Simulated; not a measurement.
# SnSi2H2 at 2 levels of theory: results, times and hardware

SnSi2H2 has 5 atoms, and is taken here as neutral and with spin multiplicity 1. A run at the r²SCAN-D4/def2-SVP level (72 basis functions) took 3.6 s, on 1 thread of an Intel Xeon at 2.5 GHz (Skylake/Cascade Lake). Every run below took under ten seconds.

Neighbour distances: Sn–Si 2.55 to 2.63 Å, Sn–H 1.97 Å, Si–H 1.50 Å. Single points, computed with an electronic-structure code. Each one ran with 1 thread of an Intel Xeon at 2.5 GHz (Skylake/Cascade Lake).

| Method | Basis | Energy (hartree) | Wall time | Notes |
| --- | --- | --- | --- | --- |
| r²SCAN-D4 | def2-SVP (72 functions) | −794.15498 | 3.6 s | no search from other starts; core potential |
| HF | STO-3G (47 functions) | −6535.41782 | 2.8 s |  |

No cost ratio is given, since the runs differ in settings.

The r²SCAN-D4/def2-SVP run was launched with `dft run input.yaml --threads 1 --pin off --max-ram 2610MiB --events-out events.jsonl --progress --plain --runs-dir runs`.

Times are wall-clock times, each measured once on a host shared with other jobs, which makes it rough. The program was a development build of December 2026, and later builds may differ in speed. Unless noted, its times include a search for a lower state from other starts. Results belong to these settings; their convergence is not shown here.
